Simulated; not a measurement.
# The cost of calculations on C2H5AlN2O

C2H5AlN2O (SMILES C=N[C]1(O)[NH][AlH]1) has 11 atoms, and is taken here as neutral and with spin multiplicity 1. A geometry optimisation at the PBE0/def2-SVP level (113 basis functions) needed 54 s, on 2 threads of an AMD EPYC 7R13 (Zen 3). Every run below took under a minute.

Neighbour distances at the start include: Al–N 1.95 Å, Al–C 1.94 Å, C–O 1.30 Å, C–N 1.34 to 1.46 Å. Geometry optimisations, computed with an electronic-structure code. Settings: def2-SVP (113 functions).

| Method | Energy (hartree) | Dipole (D) | Wall time | Hardware |
| --- | --- | --- | --- | --- |
| PBE | −505.59776 | 1.24 | 18 s | 2 threads, AMD EPYC 9R45 (Zen 5) |
| PBE0 | −505.62302 | 1.76 | 54 s | 2 threads, AMD EPYC 7R13 (Zen 3) |

No cost ratio is given, since the runs differ in hardware and settings.

The PBE0 run was launched with `dft run input.yaml --threads 2 --pin off --max-ram 3072MiB --backend cpu --events-out ev --progress --plain --runs-dir out`.

Times are wall-clock times, each measured once on a shared host, where other jobs can slow it. The program was a development build of December 2026, and later builds may differ in speed. Unless noted, its times include a search for a lower state from other starts. The results hold for the settings shown, and need not be converged.
